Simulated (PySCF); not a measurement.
# What mPW1PW91 and PBE0 cost for C3H10OSi2

C3H10OSi2 (SMILES [SiH3]OC1C[SiH2]C1) has 16 atoms, and is taken here as neutral and with spin multiplicity 1. An NMR calculation at the PBE0/pcSseg-1 level (166 basis functions) needed 18 s in PySCF, on 1 thread of an Arm Neoverse V1.

Neighbour distances include: Si–O 1.67 Å, Si–C 1.90 Å, C–O 1.40 Å, C–C 1.54 to 1.55 Å. NMR calculations, run with PySCF 2.14.0 (with in-house routines). Settings: density fitting. Each run used 1 thread of an Arm Neoverse V1.
- PBE0 (pcSseg-1, 166 functions; continuum solvent, water): 18 s; mean C shielding 145.6 ppm, mean H shielding 27.91 ppm, HOMO–LUMO gap 8.32 eV
- mPW1PW91 (pcSseg-2, 370 functions): 72 s; mean C shielding 142.9 ppm, mean H shielding 27.95 ppm, HOMO–LUMO gap 7.98 eV

No ratio is drawn from the two times, since the runs differ in settings.

Each time is the wall time of a single run on a shared host, where other jobs can slow it. The results hold for the settings shown, and need not be converged.
